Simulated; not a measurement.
# C3H4AlF: results and run times by method

C3H4AlF (SMILES F[C]1=C[CH2][AlH]1) has 9 atoms, and is taken here as neutral and with spin multiplicity 1. A geometry optimisation at the B3LYP/def2-SVP level (94 basis functions) took 17 s, on 2 threads of an Arm Neoverse V2. Every run below took under a minute.

Neighbour distances at the start include: Al–C 1.84 to 1.96 Å, C–F 1.38 Å, C–C 1.38 to 1.40 Å, Al–H 1.63 Å. Geometry optimisations, run with an electronic-structure code.
- PBE-D4 (def2-SVP, 94 functions): 14 s on 2 threads of an Arm Neoverse V1; energy −458.31730 hartree, dipole 1.38 D
- HF (6-31G, 57 functions; no search from other starts): 10 s on 1 thread of an Arm Neoverse V1; energy −457.11595 hartree, dipole 3.00 D
- B3LYP (def2-SVP, 94 functions): 17 s on 2 threads of an Arm Neoverse V2; energy −458.71718 hartree, dipole 1.62 D

No ratio to PBE-D4/def2-SVP is drawn for B3LYP/def2-SVP, since the runs differ in hardware and settings.

The B3LYP/def2-SVP run was launched with `dft run input.yaml --threads 2 --pin off --max-ram 3072MiB --backend cpu --events-out ev --progress --plain --runs-dir out`.

Each time is the wall time of a single run on a host shared with other jobs, which makes it rough. The times of the program are those of a development build of December 2026. Unless noted, its times include a search for a lower state from other starts. Results belong to these settings; their convergence is not shown here.
